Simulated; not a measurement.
# Ga8As8: results and run times by method

The system is an interface cell of composition Ga8As8. A run at the HSE06 level (16 atoms, 6×6×1 k mesh) needed 53 s, on one NVIDIA H100 GPU and 2 threads of an AMD EPYC 7R13 (Zen 3). Every run below took under five minutes.

Cell: 16 atoms, edges of 4.063, 4.063 and 26.562 Å, angles of 90°, 90° and 120°. Single points, computed with an electronic-structure code. Settings: plane waves to 420 eV with PAW (an earlier set); no spin polarisation. Each run used one NVIDIA H100 GPU and 2 threads of an AMD EPYC 7R13 (Zen 3).

| Method | k mesh | Gap (eV) | Wall time | Notes |
| --- | --- | --- | --- | --- |
| PBE-D3(BJ) | 9×9×1 | 0.16 | 38 s | also forces |
| HSE06 | 6×6×1 | 1.00 | 53 s |  |

No cost ratio is given, since the runs differ in settings.

Another structure of this composition, at the start: 16 atoms, edges of 3.992, 3.992 and 26.101 Å, angles of 90°, 90° and 120°. Relaxation of the atoms and part of the cell, computed with an electronic-structure code. Further output: fields on a grid. Settings: plane waves to 500 eV with PAW (an earlier set); a 9×9×2 k mesh; no spin polarisation. r²SCAN+rVV10 took 4.0 min on 4 threads of an Intel Xeon Platinum 8375C (Ice Lake). Result: gap 1.03 eV.

The r²SCAN+rVV10 run was launched with `dft run input.yaml --threads 4 --pin off --max-ram 10240MiB --backend cpu --events-out ev --progress --plain --runs-dir out`.

Times are wall-clock times, each measured once on a host shared with other jobs, which makes it rough. Other jobs may have used the GPU too. The program was a development build of December 2026, and later builds may differ in speed. Gaps lie between the cell's highest filled and lowest empty level on the k mesh. Results belong to these settings; their convergence is not shown here.
